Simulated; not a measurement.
# What HF and r²SCAN cost for GeSi2H5Cl

GeSi2H5Cl (SMILES [SiH2]1[SiH2][GeH-][Cl+]1) has 9 atoms, and is taken here as neutral and with spin multiplicity 1. A run at the r²SCAN-D4/def2-SVP level (111 basis functions) finished in 2.8 s, on 2 threads of an Arm Neoverse V2. Every run below took under ten seconds.

Neighbour distances include: Ge–Cl 2.56 Å, Ge–Si 2.46 Å, Si–Cl 2.18 Å, Si–Si 2.33 Å. Single points, run with an electronic-structure code. Each one ran with 2 threads of an Arm Neoverse V2.
- r²SCAN-D4 (def2-SVP, 111 functions; no search from other starts): 2.8 s; energy −3118.52361 hartree, HOMO–LUMO gap 3.14 eV
- HF (STO-3G, 50 functions): 0.28 s; energy −3080.46593 hartree

No cost ratio is given, since the runs differ in settings.

The r²SCAN-D4/def2-SVP run was launched with `dft run input.yaml --threads 2 --pin off --max-ram 4350MiB --events-out events.jsonl --progress --plain --runs-dir runs`.

Each time is the wall time of a single run on a host shared with other jobs, which makes it rough. The times of the program are those of a development build of December 2026. Unless noted, its times include a search for a lower state from other starts. Results belong to these settings; their convergence is not shown here.
